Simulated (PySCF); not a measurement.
# How long does B3LYP take for C7H12?

C7H12 (SMILES C#CCCC(C)C) has 19 atoms, and is taken here as neutral and with spin multiplicity 1. An NMR calculation at the B3LYP/pcSseg-1 level (179 basis functions) needed 16 s in PySCF, on 1 thread of an Intel Xeon 6975P-C (Granite Rapids). Every run below took under a minute.

Neighbour distances: C–C 1.21 to 1.53 Å, C–H 1.07 to 1.11 Å. NMR calculations, computed with PySCF 2.14.0 (with in-house routines). Settings: pcSseg-1 (179 functions); density fitting. Each run used 1 thread of an Intel Xeon 6975P-C (Granite Rapids).

| Method | Mean C shielding (ppm) | Mean H shielding (ppm) | HOMO–LUMO gap (eV) | Wall time | Notes |
| --- | --- | --- | --- | --- | --- |
| B3LYP | 137.6 | 30.06 | 8.14 | 16 s |  |
| PBE0 | 143.0 | 29.96 | 8.66 | 21 s | also field gradients and fields on a grid |

No cost ratio is given, since the runs differ in settings.

Each time is the wall time of a single run on a host shared with other jobs, which makes it rough. Results belong to these settings; their convergence is not shown here.
